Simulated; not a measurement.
# C2H6BSi at 6 levels of theory: results, times and hardware

C2H6BSi has 10 atoms, and is taken here with a charge of +1 and with spin multiplicity 1. A run at the CCSD(T)/def2-TZVPP level (219 basis functions) took 1.9 min, on 2 threads of an Arm Neoverse N1. Every run below took under five minutes.

Neighbour distances include: Si–C 1.76 to 1.97 Å, B–Si 2.07 Å, C–C 1.35 Å, B–C 1.65 Å. Single points, run with an electronic-structure code. Settings: def2-TZVPP (219 functions). Hardware for each run: 2 threads of an Arm Neoverse N1.
- PBE-D4: 4.2 s; energy −393.54415 hartree
- r²SCAN-D4: 9.0 s; energy −393.74793 hartree
- B3LYP-D4: 6.0 s; energy −393.87521 hartree
- PBE0-D4: 5.5 s; energy −393.58729 hartree, HOMO–LUMO gap 6.38 eV
- ωB97M-V: 18 s; energy −393.75776 hartree
- CCSD(T) (8 frozen orbitals): 1.9 min; energy −393.13963 hartree, correlation energy −0.60846 hartree

With matching settings and hardware, r²SCAN-D4 took about 2.1 times as long as PBE-D4, ωB97M-V about 4.3 times and CCSD(T) about 27 times.

The CCSD(T) run was launched with `dft run in.yaml --threads 2 --pin off --events-out ev --progress --plain --max-ram 4352MiB`.

Times are wall-clock times, each measured once on a host shared with other jobs, which makes it rough. The times of the program are those of a development build of December 2026. Unless noted, its times include a search for a lower state from other starts. Results belong to these settings; their convergence is not shown here.
